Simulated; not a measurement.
# CH4BNSi at 6 levels of theory: results, times and hardware

CH4BNSi has 8 atoms, and is taken here as neutral and with spin multiplicity 1. A run at the CCSD(T)/def2-TZVPP level (191 basis functions) needed 43 s, on 2 threads of an Arm Neoverse V1.

Neighbour distances include: Si–C 1.83 Å, B–Si 1.95 Å, C–N 1.48 Å, B–N 1.55 Å. Single points, run with an electronic-structure code. Settings: def2-TZVPP (191 functions). Each one ran with 2 threads of an Arm Neoverse V1.

| Method | Energy (hartree) | Correlation energy (hartree) | HOMO–LUMO gap (eV) | Wall time | Notes |
| --- | --- | --- | --- | --- | --- |
| PBE-D4 | −409.27367 | – | – | 2.2 s |  |
| r²SCAN-D4 | −409.47170 | – | – | 4.3 s |  |
| B3LYP-D4 | −409.60447 | – | – | 3.0 s |  |
| PBE0-D4 | −409.30951 | – | 4.13 | 2.9 s |  |
| ωB97M-V | −409.50242 | – | – | 10 s |  |
| CCSD(T) | −408.85973 | −0.65034 | – | 43 s | 8 frozen orbitals |

At the same numerical settings on the same kind of machine, r²SCAN-D4 took about 2.0 times as long as PBE-D4, ωB97M-V about 4.5 times and CCSD(T) about 19 times.

The CCSD(T) run was launched with `dft run in.yaml --threads 2 --pin off --events-out ev --progress --plain --max-ram 4352MiB`.

Times are wall-clock times, each measured once on a shared host, where other jobs can slow it. The times of the program are those of a development build of December 2026. Unless noted, its times include a search for a lower state from other starts. Results belong to these settings; their convergence is not shown here.
